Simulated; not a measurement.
# The cost of calculations on CH8BNO3

CH8BNO3 (SMILES C[NH2+][B-](O)(O)O) has 14 atoms, and is taken here as neutral and with spin multiplicity 1. A run at the CCSD(T)/def2-TZVPP level (298 basis functions) took 16 min, on 4 threads of an Arm Neoverse V2.

Neighbour distances include: C–N 1.46 Å, B–O 1.43 Å, B–N 1.70 Å, O–H 0.96 Å. Single points, computed with an electronic-structure code. Hardware for each run: 4 threads of an Arm Neoverse V2.

| Method | Basis | Energy (hartree) | Correlation energy (hartree) | HOMO–LUMO gap (eV) | Dipole (D) | Wall time | Notes |
| --- | --- | --- | --- | --- | --- | --- | --- |
| LDA | def2-TZVPP (298 functions) | −345.77914 | – | 5.76 | – | 1.7 s |  |
| revPBE-D4 | def2-TZVPP (298 functions) | −348.41945 | – | 5.71 | – | 2.7 s |  |
| B97M-V | def2-TZVPP (298 functions) | −348.44150 | – | 6.39 | – | 12 s |  |
| r²SCAN-D4 | def2-TZVPP (298 functions) | −348.33086 | – | 6.77 | 3.08 | 6.0 s | also forces |
| HSE06-D4 | def2-TZVPP (298 functions) | −348.11136 | – | 7.44 | – | 3.9 s |  |
| PBE0-D4 | def2-TZVPP (298 functions) | −348.12924 | – | 8.21 | – | 3.9 s |  |
| r²SCANh-D4 | def2-TZVPP (298 functions) | −348.31319 | – | 7.65 | – | 7.0 s |  |
| PBE-QIDH | def2-TZVPP (298 functions) | −348.08285 | – | – | – | 7.5 s | 6 frozen orbitals |
| MP2 | def2-QZVPP (582 functions) | −347.90888 | −1.33025 | – | – | 33 s | 6 frozen orbitals |
| RPA@PBE | def2-TZVPP (298 functions) | −348.43316 | −1.93419 | – | – | 7.5 s | 6 frozen orbitals |
| CCSD(T) | def2-TZVPP (298 functions) | −347.87553 | −1.31313 | – | – | 16 min | 6 frozen orbitals |

On like hardware and at like settings, PBE-QIDH/def2-TZVPP took about 4.4 times as long as LDA/def2-TZVPP, RPA@PBE/def2-TZVPP about 4.4 times and CCSD(T)/def2-TZVPP about 570 times. No ratio to LDA/def2-TZVPP is drawn for r²SCAN-D4/def2-TZVPP or MP2/def2-QZVPP, since the runs differ in settings.

The CCSD(T)/def2-TZVPP run was launched with `dft run in.yaml --threads 4 --pin off --events-out ev --progress --plain --max-ram 11315MiB`.

Times are wall-clock times, each measured once on a host shared with other jobs, which makes it rough. The times of the program are those of a development build of December 2026. Unless noted, its times include a search for a lower state from other starts. The results hold for the settings shown, and need not be converged.
